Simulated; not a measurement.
# CaCd2O3: results and run times by method

The system is a crystal of composition CaCd2O3. A run at the r²SCAN level (6 atoms, 10×10×10 k mesh) needed 24 s, on 2 threads of an Arm Neoverse V2.

Cell: 6 atoms, space group I4/mmm, edges of 7.445 Å, angles of 153.9°, 153.9° and 37.2°, 13.25 Å³ per atom. Single points with forces, stress and bands on a path, computed with an electronic-structure code. Settings: a 10×10×10 k mesh; no spin polarisation. Hardware for each run: 2 threads of an Arm Neoverse V2.
- PBE (plane waves to 420 eV with PAW): 10 s; gap 0.50 eV, pressure 4.4 GPa, largest force 0.059 eV/Å
- r²SCAN (plane waves to 500 eV with PAW): 24 s; gap 1.01 eV, pressure 0.0 GPa, largest force 0.001 eV/Å

No ratio is drawn from the two times, since the runs differ in settings.

The r²SCAN run was launched with `dft run input.yaml --threads 2 --pin off --max-ram 3686MiB --backend cpu --events-out ev --progress --plain --runs-dir out`.

Each time is the wall time of a single run on a shared host, where other jobs can slow it. The times of the program are those of a development build of December 2026. Gaps are read on the k mesh, which can miss the band edges. Results belong to these settings; their convergence is not shown here.
